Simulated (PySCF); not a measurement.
# How long does PBE0 take for CHBrNO?

CHBrNO has 5 atoms, and is taken here with a charge of −1 and with spin multiplicity 1. An NMR calculation at the PBE0/aug-pcSseg-2 level (258 basis functions) took 57 s in PySCF, on 1 thread of an Arm Neoverse N1. Every run below took under a minute.

Neighbour distances: C–O 1.18 Å, C–N 1.19 Å, N–H 1.06 Å. No bond of normal length joins Br and CHNO, which come within 2.11 Å. TDDFT calculation with polarisability, run with PySCF 2.14.0 (with in-house routines). Settings: def2-TZVPD (180 functions); density fitting. CAM-B3LYP (6 singlets and 2 triplets) took 30 s on 1 thread of an Arm Neoverse N1. Result: lowest singlet excitation 5.28 eV, HOMO–LUMO gap 7.15 eV.

The geometry is the same as above. NMR calculation with field gradients and a triplet excitation, run with PySCF 2.14.0 (with in-house routines). Settings: aug-pcSseg-2 (258 functions); density fitting. PBE0 took 57 s on 1 thread of an Arm Neoverse N1. Result: mean C shielding 49.4 ppm, mean H shielding 18.48 ppm, HOMO–LUMO gap 4.91 eV.

Each time is the wall time of a single run on a host shared with other jobs, which makes it rough. Results belong to these settings; their convergence is not shown here.
